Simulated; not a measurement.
# Be2Te3: results and run times by method

Be2Te3 has 5 atoms, and is taken here with a charge of −1 and with spin multiplicity 2. A run at the PBE0-D4/def2-TZVPD level (221 basis functions) needed 21 s, on 4 threads of an Arm Neoverse V2.

Neighbour distances: Te–Te 2.81 Å, Be–Te 2.25 Å. Single points, run with an electronic-structure code. Settings: def2-TZVPD (221 functions); unrestricted; no search from other starts; core potential. Each one ran with 4 threads of an Arm Neoverse V2.

| Method | Energy (hartree) | Wall time | Notes |
| --- | --- | --- | --- |
| PBE-D4 | −833.70935 | 13 s | started from an earlier run |
| r²SCAN-D4 | −834.08083 | 29 s | started from an earlier run |
| PBE0-D4 | −833.77363 | 21 s |  |

No ratio to PBE-D4 is drawn for r²SCAN-D4 or PBE0-D4, because of different settings or a start from an earlier run. The highest filled level lies above zero in at least one run, where the extra charge is then held only by the finite basis.

The PBE0-D4 run was launched with `dft run in.yaml --threads 4 --pin off --events-out ev --progress --plain --max-ram 4787MiB`.

Times are wall-clock times, each measured once on a shared host, where other jobs can slow it. The times of the program are those of a development build of December 2026. Results belong to these settings; their convergence is not shown here.
